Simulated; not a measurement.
# What PBE and RPA@PBE cost for C14H18Ni

C14H18Ni has 33 atoms, and is taken here as neutral and with spin multiplicity 3, which need not be its ground state. A run at the RPA@PBE/def2-TZVP level (587 basis functions) needed 12 s, on one NVIDIA H100 GPU and 2 threads of an AMD EPYC 7R13 (Zen 3), building on an earlier run.

Neighbour distances: Ni–C 2.17 to 2.19 Å, C–C 1.43 to 1.50 Å, C–H 1.10 to 1.11 Å. Single points, run with an electronic-structure code. Settings: def2-TZVP (587 functions); unrestricted; no search from other starts; started from an earlier run. Each run used one NVIDIA H100 GPU and 2 threads of an AMD EPYC 7R13 (Zen 3).

| Method | Energy (hartree) | Correlation energy (hartree) | Dipole (D) | Wall time | Notes |
| --- | --- | --- | --- | --- | --- |
| PBE-D4 | −2051.96590 | – | 0.21 | 8.5 s | density fitting; also forces |
| r²SCAN-D4 | −2052.57086 | – | – | 7.5 s | density fitting |
| PBE0-D4 | −2052.01365 | – | – | 6.5 s | density fitting |
| MP2 | −2050.53368 | −2.90062 | – | 12 s | 19 frozen orbitals |
| RPA@PBE | −2051.92999 | −4.56542 | – | 12 s | 19 frozen orbitals |

No ratio to PBE-D4 is drawn for the higher levels, since the runs differ in settings.

The RPA@PBE run was launched with `dft run in.yaml --threads 2 --pin off --events-out ev --progress --plain --max-ram 22528MiB --backend cuda --devices 0, --max-vram 18GiB`.

Each time is the wall time of a single run on a shared host, where other jobs can slow it. Other jobs may have used the GPU too. The program was a development build of December 2026, and later builds may differ in speed. Results belong to these settings; their convergence is not shown here.
